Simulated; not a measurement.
# Timings for TiTaRu2: PBE and r²SCAN

The system is a crystal of composition TiTaRu2. A relaxation of cell and atoms at the r²SCAN level (4 atoms, 12×12×12 k mesh) finished in 61 s, on 1 thread of an Intel Xeon 6975P-C (Granite Rapids). Every run below took under five minutes.

Starting cell: 4 atoms, space group Fm-3m, edges of 4.428 Å, angles of 60°, 15.35 Å³ per atom. Relaxations of cell and atoms, run with an electronic-structure code. Settings: a 12×12×12 k mesh; no spin polarisation.
- PBE (plane waves to 420 eV with PAW): 22 s on 1 thread of an Intel Xeon Platinum 8488C (Sapphire Rapids); relaxed volume 15.33 Å³/atom, no gap
- r²SCAN (plane waves to 500 eV with PAW): 61 s on 1 thread of an Intel Xeon 6975P-C (Granite Rapids); relaxed volume 15.07 Å³/atom, no gap

No cost ratio is given, since the runs differ in hardware and settings.

The r²SCAN run was launched with `dft run input.yaml --threads 1 --pin off --max-ram 2560MiB --backend cpu --events-out ev --progress --plain --runs-dir out`.

Each time is the wall time of a single run on a host shared with other jobs, which makes it rough. The times of the program are those of a development build of December 2026. The results hold for the settings shown, and need not be converged.
